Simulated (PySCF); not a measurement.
# Timings for C8H7N: PBE0 and B3LYP

C8H7N (SMILES C#CC1=C(N=C)C=CC1) has 16 atoms, and is taken here as neutral and with spin multiplicity 1. A TDDFT calculation at the B3LYP/def2-SVPD level (236 basis functions) finished in 65 s in PySCF, on 1 thread of an Arm Neoverse N1. Every run below took under five minutes.

Neighbour distances: C–N 1.27 to 1.38 Å, C–C 1.22 to 1.50 Å, C–H 1.07 to 1.11 Å. TDDFT calculation with polarisability, computed with PySCF 2.14.0 (with in-house routines). Settings: def2-SVPD (236 functions); density fitting; continuum solvent, dimethylsulfoxide. B3LYP (6 singlets) took 65 s on 1 thread of an Arm Neoverse N1. Result: lowest singlet excitation 3.50 eV, HOMO–LUMO gap 4.06 eV.

The geometry is the same as above. NMR calculation, run with PySCF 2.14.0 (with in-house routines). Settings: pcSseg-1 (188 functions); density fitting; continuum solvent, dimethylsulfoxide. PBE0 took 41 s on 1 thread of an Arm Neoverse N1. Result: mean C shielding 64.9 ppm, mean H shielding 25.50 ppm, HOMO–LUMO gap 4.48 eV.

Times are wall-clock times, each measured once on a host shared with other jobs, which makes it rough. Results belong to these settings; their convergence is not shown here.
